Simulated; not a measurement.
# How long does CCSD(T) take for SnGeSiH6?

SnGeSiH6 has 9 atoms, and is taken here as neutral and with spin multiplicity 1. A run at the CCSD(T)/def2-SVP level (106 basis functions) needed 13 s, on 2 threads of an AMD EPYC 7R43 (Zen 3).

Neighbour distances include: Sn–Ge 3.10 Å, Sn–Si 2.65 Å, Ge–Si 2.37 Å, Sn–H 1.78 Å. Single points, computed with an electronic-structure code. Settings: core potential. Each run used 2 threads of an AMD EPYC 7R43 (Zen 3).

| Method | Basis | Energy (hartree) | Correlation energy (hartree) | Wall time | Notes |
| --- | --- | --- | --- | --- | --- |
| MP2 | def2-TZVPP (224 functions) | −2581.83639 | −0.71720 | 7.8 s | 18 frozen orbitals |
| CCSD(T) | def2-SVP (106 functions) | −2581.25048 | −0.50593 | 13 s | 18 frozen orbitals |

No cost ratio is given, since the runs differ in settings.

The CCSD(T)/def2-SVP run was launched with `dft run input.yaml --threads 2 --pin off --max-ram 4350MiB --events-out events.jsonl --progress --plain --runs-dir runs`.

Times are wall-clock times, each measured once on a host shared with other jobs, which makes it rough. The program was a development build of December 2026, and later builds may differ in speed. Unless noted, its times include a search for a lower state from other starts. The results hold for the settings shown, and need not be converged.
